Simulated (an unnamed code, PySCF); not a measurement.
# CH4BFO at 2 levels of theory: results, times and hardware

CH4BFO (SMILES COBF) has 8 atoms, and is taken here as neutral and with spin multiplicity 3, which need not be its ground state. A run at the r²SCAN-D4/def2-SVP level (76 basis functions) finished in 10 s in the unnamed code, on 1 thread of an Intel Xeon at 2.5 GHz (Skylake/Cascade Lake).

Neighbour distances include: C–O 1.40 Å, B–F 1.33 Å, B–O 1.32 Å, C–H 1.09 Å. Single point, run with the unnamed code. Settings: def2-SVP (76 functions); unrestricted; no search from other starts. r²SCAN-D4 took 10 s on 1 thread of an Intel Xeon at 2.5 GHz (Skylake/Cascade Lake). Result: energy −239.94343 hartree.

Another geometry was used too. Neighbour distances include: C–O 1.41 Å, B–F 1.32 Å, B–O 1.34 Å, C–H 1.09 Å. Single point, run with PySCF 2.14.0. Settings: def2-TZVP (148 functions); unrestricted; PBE. Result: energy −240.09443 hartree, dipole 3.98 D.

The r²SCAN-D4/def2-SVP run was launched with `dft run input.yaml --threads 1 --pin off --max-ram 2610MiB --events-out events.jsonl --progress --plain --runs-dir runs`.

Each time is the wall time of a single run on a host shared with other jobs, which makes it rough. The times of the unnamed code are those of a development build of December 2026. Results belong to these settings; their convergence is not shown here.
